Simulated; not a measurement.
What PBEsol and HSE06 cost for ZrGa46O72

The system is a supercell of composition ZrGa46O72 with a charge of −2 per cell. A run at the HSE06 level (119 atoms, 1×1×1 shifted k mesh) needed 84 s, on one NVIDIA GB300 GPU and 8 threads of an Arm Neoverse V2.

Cell: 119 atoms, edges of 12.277, 9.142 and 11.621 Å, angles of 90°, 103.7° and 90°, 10.65 Å³ per atom. Single point with forces, populations and analysis of states, computed with an electronic-structure code. Settings: plane waves to 420 eV with PAW; a 1×1×1 shifted k mesh; no spin polarisation; symmetry off. HSE06 took 84 s on one NVIDIA GB300 GPU and 8 threads of an Arm Neoverse V2. Result: gap 3.99 eV, largest force 0.365 eV/Å.

Starting cell: 119 atoms, edges of 12.277, 9.142 and 11.621 Å, angles of 90°, 103.7° and 90°, 10.65 Å³ per atom. Its atoms' positions may differ from those above. Relaxation of the atoms, computed with an electronic-structure code. Further output: populations. Settings: plane waves to 420 eV with PAW; a 1×1×1 shifted k mesh; no spin polarisation; symmetry off. PBEsol took 29 s on one NVIDIA GB300 GPU and 8 threads of an Arm Neoverse V2. Result: gap 2.21 eV.

The HSE06 run was launched with:
    dft run in.yaml --threads 8 --pin off --max-ram 118750MiB --runs-dir r --events-out ev --progress --plain --backend cuda --devices 0,

Times are wall-clock times, each measured once on a shared host, where other jobs can slow it. Other jobs may have used the GPU too. The program was a development build of December 2026, and later builds may differ in speed. Gaps lie between the cell's highest filled and lowest empty level on the k mesh. The results hold for the settings shown, and need not be converged.
